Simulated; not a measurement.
# Ba3O3: results and run times by method

Ba3O3 has 6 atoms, and is taken here with a charge of −1 and with spin multiplicity 2. A run at the RPA@PBE/def2-TZVPD level (240 basis functions) finished in 13 s, on 4 threads of an Arm Neoverse V2, building on an earlier run. Every run below took under a minute.

Neighbour distances: Ba–Ba 3.66 to 4.28 Å, Ba–O 2.26 to 2.45 Å, O–O 1.47 Å. Single points, computed with an electronic-structure code. Settings: def2-TZVPD (240 functions); unrestricted; no search from other starts; core potential; started from an earlier run. Each one ran with 4 threads of an Arm Neoverse V2.

| Method | Energy (hartree) | Correlation energy (hartree) | Wall time | Notes |
| --- | --- | --- | --- | --- |
| BLYP-D4 | −302.34311 | – | 8.5 s |  |
| PBE-D4 | −302.26718 | – | 8.5 s | also forces |
| r²SCAN-D4 | −302.34561 | – | 17 s |  |
| BHLYP-D4 | −302.06068 | – | 20 s |  |
| PBE0-D4 | −302.17398 | – | 11 s |  |
| r²SCAN0-D4 | −302.21216 | – | 21 s |  |
| MP2 | −301.43786 | −1.27784 | 7.5 s | 3 frozen orbitals |
| RPA@PBE | −302.05312 | −1.99330 | 13 s | 3 frozen orbitals |

No ratio to PBE-D4 is drawn for the higher levels, since the runs differ in settings. The highest filled level lies above zero in at least one run, where the extra charge is then held only by the finite basis. ⟨S²⟩ of the unrestricted determinant reaches 1.54, against 0.75 for a pure spin state.

The RPA@PBE run was launched with `dft run in.yaml --threads 4 --pin off --events-out ev --progress --plain --max-ram 4787MiB`.

Times are wall-clock times, each measured once on a host shared with other jobs, which makes it rough. The times of the program are those of a development build of December 2026. The results hold for the settings shown, and need not be converged.
